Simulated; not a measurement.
# The cost of calculations on Al4As4

Al4As4 has 8 atoms, and is taken here as neutral and with spin multiplicity 1. A run at the RPA@PBE/def2-SVP level (200 basis functions) needed 11 s, on 4 threads of an Arm Neoverse V2, building on an earlier run. Every run below took under a minute.

Neighbour distances: Al–As 2.30 Å, Al–Al 2.90 Å. Single points, computed with an electronic-structure code. Settings: no search from other starts. Each run used 4 threads of an Arm Neoverse V2.

| Method | Basis | Energy (hartree) | Correlation energy (hartree) | HOMO–LUMO gap (eV) | Wall time | Notes |
| --- | --- | --- | --- | --- | --- | --- |
| PBE-D4 | def2-SVP (200 functions) | −9910.17203 | – | 1.83 | 4.0 s | started from an earlier run |
| r²SCAN-D4 | def2-TZVP (340 functions) | −9913.33913 | – | 2.02 | 19 s | started from an earlier run |
| HF | 6-31G (160 functions) | −9903.07356 | – | 6.95 | 3.5 s |  |
| B3LYP-D4 | 6-31G (160 functions) | −9912.10544 | – | 2.80 | 6.0 s |  |
| PBE0-D4 | def2-SVP (200 functions) | −9910.50554 | – | 3.15 | 8.5 s | started from an earlier run |
| MP2 | def2-SVP (200 functions) | −9904.35854 | −1.14793 | – | 8.0 s | 56 frozen orbitals; started from an earlier run |
| RPA@PBE | def2-SVP (200 functions) | −9904.79439 | −1.68575 | – | 11 s | 56 frozen orbitals; started from an earlier run |

On like hardware and at like settings, B3LYP-D4/6-31G took about 1.7 times as long as HF/6-31G. No ratio to HF/6-31G is drawn for PBE0-D4/def2-SVP, MP2/def2-SVP or RPA@PBE/def2-SVP, since the runs differ in settings.

The RPA@PBE/def2-SVP run was launched with `dft run in.yaml --threads 4 --pin off --events-out ev --progress --plain --max-ram 4787MiB`.

Each time is the wall time of a single run on a shared host, where other jobs can slow it. The times of the program are those of a development build of December 2026. Results belong to these settings; their convergence is not shown here.
